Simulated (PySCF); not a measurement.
# C5H10S: results and run times by method

C5H10S (SMILES C=CSCCC) has 16 atoms, and is taken here as neutral and with spin multiplicity 1. A TDDFT calculation at the PBE0/def2-SVPD level (207 basis functions) needed 21 s in PySCF, on 1 thread of an AMD EPYC 7B13 (Zen 3). Every run below took under a minute.

Neighbour distances: C–S 1.75 to 1.82 Å, C–C 1.32 to 1.52 Å, C–H 1.08 to 1.09 Å. TDDFT calculations with polarisability, computed with PySCF 2.14.0 (with in-house routines). Settings: def2-SVPD (207 functions); density fitting. Hardware for each run: 1 thread of an AMD EPYC 7B13 (Zen 3).

| Method | Lowest singlet excitation (eV) | HOMO–LUMO gap (eV) | Wall time | Notes |
| --- | --- | --- | --- | --- |
| BP86 | 5.26 | 4.37 | 31 s | 3 singlets and 5 triplets; Tamm–Dancoff |
| PBE0 | 5.58 | 6.35 | 21 s | 6 singlets and 2 triplets |

No ratio is drawn from the two times, since the runs differ in settings.

Each time is the wall time of a single run on a host shared with other jobs, which makes it rough. The results hold for the settings shown, and need not be converged.
